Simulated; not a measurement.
# GeHOCl3: results and run times by method

GeHOCl3 has 6 atoms, and is taken here with a charge of +1 and with spin multiplicity 2. A run at the PBE0-D4/def2-TZVP level (196 basis functions) needed 44 s, on 4 threads of an Intel Xeon at 2.5 GHz, building on an earlier run. Every run below took under a minute.

Neighbour distances: Ge–Cl 2.12 to 2.13 Å, Ge–O 1.75 Å, O–H 0.97 Å. Single points, run with an electronic-structure code. Settings: def2-TZVP (196 functions); unrestricted; no search from other starts; started from an earlier run. Each run used 4 threads of an Intel Xeon at 2.5 GHz.
- PBE-D4: 20 s; energy −3532.32405 hartree
- r²SCAN-D4: 37 s; energy −3533.12998 hartree
- PBE0-D4: 44 s; energy −3532.46046 hartree

No ratio to PBE-D4 is drawn for r²SCAN-D4 or PBE0-D4, because of a start from an earlier run.

The PBE0-D4 run was launched with `dft run in.yaml --threads 4 --pin off --events-out ev --progress --plain --max-ram 3916MiB`.

Times are wall-clock times, each measured once on a host shared with other jobs, which makes it rough. The program was a development build of December 2026, and later builds may differ in speed. The results hold for the settings shown, and need not be converged.
